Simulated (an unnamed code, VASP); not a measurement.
# What r²SCAN cost for PdTl3

The system is a crystal of composition PdTl3. A relaxation of cell and atoms at the r²SCAN level (4 atoms, 10×10×10 k mesh) finished in 39 s in the unnamed code, on 1 thread of a virtual AMD Turin (Zen 5).

Starting cell: 4 atoms, space group Pm-3m, edges of 4.600 Å, angles of 90°, 24.33 Å³ per atom. Relaxation of cell and atoms, computed with the unnamed code. Settings: plane waves to 500 eV with PAW; a 10×10×10 k mesh; no spin polarisation. r²SCAN took 39 s on 1 thread of a virtual AMD Turin (Zen 5). Result: relaxed volume 24.44 Å³/atom, no gap.

Another cell: 4 atoms, space group Pm-3m, edges of 4.657 Å, angles of 90°, 25.25 Å³ per atom. Single point, computed with VASP 6.6.1. Settings: plane waves to 520 eV with PAW (Pd, Tl_d); a 5×5×5 k mesh; no spin polarisation; PBE. Result: no gap, pressure −0.1 GPa.

The r²SCAN run was launched with `dft run input.yaml --threads 1 --pin off --max-ram 2560MiB --backend cpu --events-out ev --progress --plain --runs-dir out`.

Times are wall-clock times, each measured once on a shared host, where other jobs can slow it. The unnamed code was a development build of December 2026, and later builds may differ in speed. The results hold for the settings shown, and need not be converged.
